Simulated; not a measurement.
# How long does CCSD(T) take for C2H10Si3?

C2H10Si3 (SMILES C1C[SiH2][SiH2][SiH2]1) has 15 atoms, and is taken here as neutral and with spin multiplicity 1. A run at the CCSD(T)/def2-SVP level (132 basis functions) took 29 s, on 2 threads of an Arm Neoverse N1. Every run below took under a minute.

Neighbour distances include: Si–Si 2.37 Å, Si–C 1.93 Å, C–C 1.56 Å, Si–H 1.50 Å. Single points, run with an electronic-structure code. Each run used 2 threads of an Arm Neoverse N1.

| Method | Basis | Energy (hartree) | Correlation energy (hartree) | Wall time | Notes |
| --- | --- | --- | --- | --- | --- |
| MP2 | def2-TZVPP (328 functions) | −949.13150 | −0.72004 | 23 s | 17 frozen orbitals |
| CCSD(T) | def2-SVP (132 functions) | −948.70711 | −0.68580 | 29 s | 17 frozen orbitals |

No cost ratio is given, since the runs differ in settings.

Another geometry was used too. Neighbour distances include: Si–Si 2.32 Å, Si–C 1.92 Å, C–C 1.53 Å, Si–H 1.47 Å. Single point, computed with an electronic-structure code. Settings: def2-SVP (132 functions); no search from other starts. r²SCAN-D4 took 5.4 s on 2 threads of an Arm Neoverse N1. Result: energy −950.24338 hartree.

The CCSD(T)/def2-SVP run was launched with `dft run input.yaml --threads 2 --pin off --max-ram 4350MiB --events-out events.jsonl --progress --plain --runs-dir runs`.

Each time is the wall time of a single run on a shared host, where other jobs can slow it. The program was a development build of December 2026, and later builds may differ in speed. Unless noted, its times include a search for a lower state from other starts. Results belong to these settings; their convergence is not shown here.
